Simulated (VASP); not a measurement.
# Timings for LaNSO: PBE, HSE06 and more

The system is a crystal of composition LaNSO. A run at the HSE06 level (8 atoms, 3×3×2 k mesh) finished in 30 min in VASP, with 1 MPI rank on an Intel Xeon Platinum 8488C (Sapphire Rapids).

Cell: 8 atoms, space group P4/nmm, edges of 3.918, 3.918 and 8.351 Å, angles of 90°, 16.02 Å³ per atom. Single points with forces and stress, run with VASP 6.6.1. Settings: no spin polarisation.
- PBE (plane waves to 600 eV with PAW (La, N, O, S); 5×5×2 mesh; also fields on a grid): 1.7 min with 1 MPI rank on an Intel Xeon; no gap, pressure 3.2 GPa, largest force 2.478 eV/Å
- revPBE (plane waves to 600 eV with PAW (La, N, O, S); 5×5×2 mesh): 2.0 min with 1 MPI rank on an Intel Xeon; no gap, pressure 5.2 GPa, largest force 2.446 eV/Å
- HSE06 (plane waves to 520 eV with PAW (La, N, O, S); 3×3×2 mesh): 30 min with 1 MPI rank on an Intel Xeon Platinum 8488C (Sapphire Rapids); gap 0.18 eV, pressure 0.3 GPa, largest force 2.814 eV/Å

No ratio to PBE is drawn for HSE06, since the runs differ in hardware and settings. The forces show that the atoms are well away from equilibrium. The time of HSE06 includes a first step with PBE, which took 50 s.

Each step of the HSE06 run was launched with `mpirun -np 1 vasp_std > vasp.out`.

Times are wall-clock times, each measured once on a host shared with other jobs, which makes it rough. Gaps are read on the k mesh, which can miss the band edges. The results hold for the settings shown, and need not be converged.
